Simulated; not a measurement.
How long does CCSD(T) take for AlH2S?

AlH2S has 4 atoms, and is taken here as neutral and with spin multiplicity 4, which need not be its ground state. A run at the CCSD(T)/def2-QZVPP level (200 basis functions) took 26 s, on 4 threads of an Arm Neoverse V2.

Neighbour distances: Al–S 2.20 Å, Al–H 1.77 Å. Single points, computed with an electronic-structure code.

Method    Basis                       Energy (hartree)  Correlation energy (hartree)  Dipole (D)  Wall time  Hardware                                            Notes
PBE       6-31G (30 functions)        −641.27835        –                             –           2.5 s      1 thread, AMD EPYC 7R13 (Zen 3)                     unrestricted
r²SCAN    6-31G (30 functions)        −641.53645        –                             2.08        3.6 s      1 thread, AMD EPYC 7R13 (Zen 3)                     unrestricted; also forces
HF        6-31G (30 functions)        −640.38580        –                             –           0.52 s     1 thread, AMD EPYC 7R13 (Zen 3)                     unrestricted
B3LYP     6-31G (30 functions)        −641.62567        –                             –           1.7 s      1 thread, AMD EPYC 7R13 (Zen 3)                     unrestricted
PBE0      6-31G (30 functions)        −641.32939        –                             1.91        2.0 s      1 thread, AMD EPYC 7R13 (Zen 3)                     unrestricted; also forces
ωB97M-V   6-31G (30 functions)        −641.52756        –                             1.91        5.5 s      1 thread, AMD EPYC 7R13 (Zen 3)                     unrestricted; also forces
B2PLYP    6-31G (30 functions)        −641.28082        –                             –           1.8 s      1 thread, AMD EPYC 7R13 (Zen 3)                     10 frozen orbitals; unrestricted
RPA@PBE   6-31G (30 functions)        −640.53806        −0.17671                      –           3.5 s      1 thread, AMD EPYC 7R13 (Zen 3)                     10 frozen orbitals; unrestricted
CCSD(T)   6-31G (30 functions)        −640.48219        −0.09638                      –           2.0 s      1 thread, AMD EPYC 7R13 (Zen 3)                     10 frozen orbitals; unrestricted; also forces
CCSD(T)   def2-QZVPP (200 functions)  −640.79564        −0.28925                      –           26 s       4 threads, Arm Neoverse V2                          10 frozen orbitals; unrestricted
CCSDT(Q)  6-31G (30 functions)        −640.48357        −0.09775                      –           5.5 s      1 thread, AMD EPYC 7R13 (Zen 3)                     10 frozen orbitals; unrestricted
CCSDTQ    6-31G (30 functions)        −640.48356        −0.09774                      –           23 s       1 × NVIDIA H100 + 2 threads, AMD EPYC 7R13 (Zen 3)  10 frozen orbitals; unrestricted
full CI   6-31G (30 functions)        −640.48355        –                             –           42 s       1 × NVIDIA H100 + 2 threads, AMD EPYC 7R13 (Zen 3)  10 frozen orbitals; restricted open-shell

No ratio to PBE/6-31G is drawn for the higher levels, because of different hardware or settings or searches for a lower state. CCSDTQ/6-31G lies 1.37 millihartree below CCSD(T)/6-31G. A busy host probably lengthened the run of PBE/6-31G.

The CCSD(T)/def2-QZVPP run was launched with:
    dft run in.yaml --threads 4 --pin off --events-out ev --progress --plain --max-ram 9574MiB

Each time is the wall time of a single run on a host shared with other jobs, which makes it rough. Other jobs may have used the GPU too. The program was a development build of December 2026, and later builds may differ in speed. Unless noted, its times include a search for a lower state from other starts. The results hold for the settings shown, and need not be converged.
